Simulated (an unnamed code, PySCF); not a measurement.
# The cost of calculations on C5H7BrSi

C5H7BrSi (SMILES BrC1=CCC=C[SiH2]1) has 14 atoms, and is taken here as neutral and with spin multiplicity 1. A run at the CCSD(T)/def2-SVP level (155 basis functions) took 47 s in the unnamed code, on 4 threads of an Arm Neoverse V1.

Neighbour distances include: C–Br 1.92 Å, Si–C 1.87 Å, C–C 1.34 to 1.51 Å, Si–H 1.49 Å. Single points, computed with the unnamed code. Each run used 4 threads of an Arm Neoverse V1.

| Method | Basis | Energy (hartree) | Correlation energy (hartree) | Wall time | Notes |
| --- | --- | --- | --- | --- | --- |
| MP2 | def2-TZVPP (343 functions) | −3056.00968 | −1.19290 | 13 s | 19 frozen orbitals |
| CCSD(T) | def2-SVP (155 functions) | −3055.26597 | −1.07951 | 47 s | 19 frozen orbitals |

No ratio is drawn from the two times, since the runs differ in settings.

Another geometry was used too. Neighbour distances include: C–Br 1.92 Å, Si–C 1.87 to 1.88 Å, C–C 1.32 to 1.49 Å, Si–H 1.47 Å. Single point, computed with PySCF 2.14.0 (with in-house routines). Settings: def2-SVP (155 functions); density fitting; continuum solvent, chloroform. PBE0 result: energy −3057.16555 hartree, HOMO–LUMO gap 6.87 eV, dipole 3.43 D.

Neighbour distances include: C–Br 1.92 Å, Si–C 1.87 to 1.88 Å, C–C 1.32 to 1.49 Å, Si–H 1.47 Å. Single point, run with the unnamed code. Settings: def2-SVP (155 functions); no search from other starts. r²SCAN-D4 took 2.4 s on 4 threads of an Arm Neoverse V1. Result: energy −3057.66568 hartree.

The CCSD(T)/def2-SVP run was launched with `dft run input.yaml --threads 4 --pin off --max-ram 7830MiB --events-out events.jsonl --progress --plain --runs-dir runs`.

Times are wall-clock times, each measured once on a host shared with other jobs, which makes it rough. The unnamed code was a development build of December 2026, and later builds may differ in speed. Unless noted, its times include a search for a lower state from other starts. The results hold for the settings shown, and need not be converged.
